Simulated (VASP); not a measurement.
# K2Nb5O9: results and run times by method

The system is a crystal of composition K2Nb5O9. A run at the r²SCAN level (16 atoms, 6×6×2 k mesh) needed 31 min in VASP, with 1 MPI rank on an Intel Xeon.

Cell: 16 atoms, space group P4/mmm, edges of 4.165, 4.165 and 12.207 Å, angles of 90°, 13.23 Å³ per atom. Single point with forces, stress and populations, run with VASP 6.6.1. Settings: plane waves to 600 eV with PAW (K_sv, Nb_sv, O); a 6×6×2 k mesh; spin-polarised. PBE+U (U = 0.84 eV on Nb) took 5.4 min with 4 MPI ranks on an Intel Xeon Platinum 8559C (Emerald Rapids). Result: no gap, pressure 2.2 GPa, largest force 2.848 eV/Å.

The forces show that the atoms are well away from equilibrium.

Another cell: 16 atoms, space group P4/mmm, edges of 4.189, 4.189 and 12.285 Å, angles of 90°, 13.47 Å³ per atom. Single point with forces, stress and fields on a grid, computed with VASP 6.6.1. Settings: plane waves to 660 eV with PAW (K_sv, Nb_sv, O); a 6×6×2 k mesh; no spin polarisation. r²SCAN took 31 min with 1 MPI rank on an Intel Xeon. Result: no gap, pressure −11.2 GPa, largest force 5.013 eV/Å.

The forces show that the atoms are well away from equilibrium. The time of r²SCAN includes a first step with PBE, which took 11 min.

Each step of the r²SCAN run was launched with `mpirun -np 1 vasp_std > vasp.out`.

Times are wall-clock times, each measured once on a host shared with other jobs, which makes it rough. Results belong to these settings; their convergence is not shown here.
